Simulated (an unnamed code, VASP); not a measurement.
# What PBE and r²SCAN cost for In3Sb3

The system is a slab of composition In3Sb3. A relaxation of the atoms at the r²SCAN level (6 atoms, 9×9×1 k mesh) took 3.0 h in VASP, with 1 MPI rank on an Intel Xeon.

Starting cell: 6 atoms, edges of 4.635, 4.635 and 23.515 Å, angles of 90°, 90° and 120°. Relaxation of the atoms, computed with VASP 6.6.1. Settings: plane waves to 520 eV with PAW (In_d, Sb); a 9×9×1 k mesh; no spin polarisation. r²SCAN took 3.0 h with 1 MPI rank on an Intel Xeon. Result: no gap.

The time of r²SCAN includes a first step with PBE, which took 3.9 min.

Another structure of this composition, at the start: 6 atoms, edges of 4.692, 6.635 and 19.692 Å, angles of 90°. Relaxation of the atoms, run with the unnamed code. Further output: fields on a grid. Settings: plane waves to 420 eV with PAW; an 8×5×1 k mesh; no spin polarisation; PBE. Result: gap 0.33 eV.

Each step of the r²SCAN run was launched with `mpirun -np 1 vasp_std > vasp.out`.

Each time is the wall time of a single run on a host shared with other jobs, which makes it rough. The unnamed code was a development build of December 2026. Gaps lie between the cell's highest filled and lowest empty level on the k mesh. The results hold for the settings shown, and need not be converged.
